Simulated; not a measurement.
# Timings for Mg3O3: PBE, CCSD(T) and more

Mg3O3 has 6 atoms, and is taken here with a charge of +1 and with spin multiplicity 2. A run at the CCSD(T)/def2-SVP level (96 basis functions) finished in 35 s, on 4 threads of an Arm Neoverse V2, building on an earlier run. Every run below took under a minute.

Neighbour distances: Mg–Mg 2.56 to 2.81 Å, Mg–O 1.87 to 2.04 Å, O–O 1.54 Å. Single points, computed with an electronic-structure code. Settings: unrestricted; no search from other starts; started from an earlier run. Each run used 4 threads of an Arm Neoverse V2.
- PBE-D4 (def2-TZVP, 189 functions): 4.5 s; energy −825.24513 hartree
- r²SCAN-D4 (def2-TZVP, 189 functions): 7.0 s; energy −825.66307 hartree
- PBE0-D4 (def2-TZVP, 189 functions): 4.7 s; energy −825.27904 hartree
- CCSD(T) (def2-SVP, 96 functions; 6 frozen orbitals): 35 s; energy −823.52677 hartree, correlation energy −0.67273 hartree

No ratio to PBE-D4/def2-TZVP is drawn for r²SCAN-D4/def2-TZVP, PBE0-D4/def2-TZVP or CCSD(T)/def2-SVP, because of different settings or a start from an earlier run.

The CCSD(T)/def2-SVP run was launched with `dft run in.yaml --threads 4 --pin off --events-out ev --progress --plain --max-ram 3916MiB`.

Each time is the wall time of a single run on a shared host, where other jobs can slow it. The program was a development build of December 2026, and later builds may differ in speed. Results belong to these settings; their convergence is not shown here.
